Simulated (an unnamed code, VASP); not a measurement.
# LiInF4 at 3 levels of theory: results, times and hardware

The system is a periodic cell of composition LiInF4. A run at the HSE06 level (24 atoms, 2×2×2 k mesh) took 74 s in the unnamed code, on 6 threads of an AMD EPYC 9R45 (Zen 5).

Cell: 24 atoms, space group Pbcn, edges of 4.761, 11.681 and 4.978 Å, angles of 90°, 11.53 Å³ per atom. Single points with forces, stress, DOS, Bader charges, populations and fields on a grid, computed with the unnamed code. Settings: no spin polarisation. Each run used 6 threads of an AMD EPYC 9R45 (Zen 5).

| Method | Basis | k mesh | Gap (eV) | Pressure (GPa) | Largest force (eV/Å) | Wall time | Notes |
| --- | --- | --- | --- | --- | --- | --- | --- |
| r²SCAN | PAW (an earlier set), 500 eV | 6×2×6 | 5.18 | 0.0 | 0.002 | 37 s | also bands on a path |
| HSE06 | PAW (an earlier set), 420 eV | 2×2×2 | 6.63 | 0.9 | 0.121 | 74 s | also bands on a path |
| PBE0 | PAW (an earlier set), 420 eV | 2×2×2 | 7.40 | 0.8 | 0.125 | 40 s |  |

No ratio to r²SCAN is drawn for HSE06 or PBE0, since the runs differ in settings.

Starting cell: 24 atoms, space group Pbcn, edges of 4.752, 11.721 and 4.971 Å, angles of 90°, 11.54 Å³ per atom. Relaxation of cell and atoms, run with the unnamed code. Settings: plane waves to 500 eV with PAW (an earlier set); a 4×2×4 k mesh; no spin polarisation. r²SCAN took 26 s on 6 threads of an AMD EPYC 9R45 (Zen 5). Result: relaxed volume 11.53 Å³/atom, gap 5.18 eV.

Cell: 24 atoms, space group Pbcn, edges of 4.752, 11.721 and 4.971 Å, angles of 90°, 11.54 Å³ per atom. Single point with forces, stress and field gradients, run with VASP 6.6.1. Settings: plane waves to 720 eV with PAW (F, In_d, Li_sv); a 5×2×4 k mesh; no spin polarisation; r²SCAN on one NVIDIA H100 GPU and 4 MPI ranks on an AMD EPYC 7R13 (Zen 3). Result: gap 5.04 eV, pressure −0.7 GPa, largest force 0.095 eV/Å.

The HSE06 run was launched with `dft run input.yaml --threads 6 --pin off --max-ram 14336MiB --backend cpu --events-out ev --progress --plain --runs-dir out`.

Each time is the wall time of a single run on a shared host, where other jobs can slow it. The unnamed code was a development build of December 2026, and later builds may differ in speed. Gaps are read on the k mesh, which can miss the band edges. The results hold for the settings shown, and need not be converged.
